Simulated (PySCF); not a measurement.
# Timings for DyOCl: M06-L and CAM-B3LYP

DyOCl has 3 atoms, and is taken here with a charge of −1 and with spin multiplicity 1. A run at the CAM-B3LYP level (63 basis functions) needed 1.9 s in PySCF, on 2 threads of an AMD EPYC 9R45 (Zen 5), building on an earlier run. Every run below took under ten seconds.

Neighbour distances: Dy–Cl 2.77 Å, Dy–O 2.00 Å. Single points with forces, computed with PySCF 2.14.0. Settings: Dy lcecp-0-SVP with ECP56, O def2-SVP, Cl def2-SVP (63 functions); density fitting; 10 f electrons in the core, outside the multiplicity; started from an earlier run. Hardware for each run: 2 threads of an AMD EPYC 9R45 (Zen 5).

| Method | Energy (hartree) | HOMO–LUMO gap (eV) | Wall time |
| --- | --- | --- | --- |
| M06-L | −566.24069 | 1.28 | 2.2 s |
| CAM-B3LYP | −566.18955 | 4.04 | 1.9 s |

No ratio is drawn from the two times, because of a start from an earlier run. The highest filled level lies above zero in at least one run, where the extra charge is then held only by the finite basis.

The CAM-B3LYP run was launched with `OMP_NUM_THREADS=2 python run.py`.

Each time is the wall time of a single run on a host shared with other jobs, which makes it rough. The results hold for the settings shown, and need not be converged.
